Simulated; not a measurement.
# GeSi3 at 3 levels of theory: results, times and hardware

The system is a crystal of composition GeSi3. A run at the HSE06 level (8 atoms, 6×6×4 k mesh) needed 1.7 min, on 8 threads of an Intel Xeon 6975P-C (Granite Rapids). Every run below took under five minutes.

Cell: 8 atoms, space group C2/m, edges of 3.881, 6.719 and 6.717 Å, angles of 99.6°, 90° and 106.8°, 20.64 Å³ per atom. Single points with forces and stress, run with an electronic-structure code. Settings: no spin polarisation.

| Method | Basis | k mesh | Gap (eV) | Pressure (GPa) | Largest force (eV/Å) | Wall time | Hardware | Notes |
| --- | --- | --- | --- | --- | --- | --- | --- | --- |
| PBEsol | PAW (an earlier set), 420 eV | 6×6×4 | 0.50 | 0.0 | 0.005 | 6.2 s | 3 threads, Intel Xeon at 2.3 GHz |  |
| r²SCAN | PAW (an earlier set), 500 eV | 10×10×6 | 0.72 | 0.4 | 0.030 | 28 s | 4 threads, Arm Neoverse V2 |  |
| HSE06 | PAW (an earlier set), 420 eV | 6×6×4 | 1.14 | 0.4 | 0.007 | 1.7 min | 8 threads, Intel Xeon 6975P-C (Granite Rapids) | also bands on a path and fields on a grid |

No ratio to PBEsol is drawn for r²SCAN or HSE06, since the runs differ in hardware and settings. From PBEsol to HSE06 the gap goes from 0.50 to 1.14 eV.

Starting cell: 8 atoms, space group C2/m, edges of 3.880, 6.721 and 6.721 Å, angles of 99.6°, 90° and 106.8°, 20.66 Å³ per atom. Relaxations of cell and atoms, run with an electronic-structure code. Settings: no spin polarisation. Each one ran with 4 threads of an Intel Xeon 6975P-C (Granite Rapids).

| Method | Basis | k mesh | Relaxed volume (Å³/atom) | Gap (eV) | Wall time | Notes |
| --- | --- | --- | --- | --- | --- | --- |
| PBEsol | PAW (an earlier set), 420 eV | 10×10×6 | 20.64 | 0.42 | 36 s |  |
| r²SCAN | PAW (an earlier set), 500 eV | 8×8×4 | 20.73 | 0.76 | 49 s | also fields on a grid |

No ratio is drawn from the two times, since the runs differ in settings.

The HSE06 run was launched with `dft run input.yaml --threads 8 --pin off --max-ram 22528MiB --backend cpu --events-out ev --progress --plain --runs-dir out`.

Each time is the wall time of a single run on a shared host, where other jobs can slow it. The program was a development build of December 2026, and later builds may differ in speed. Gaps are read on the k mesh, which can miss the band edges. The results hold for the settings shown, and need not be converged.
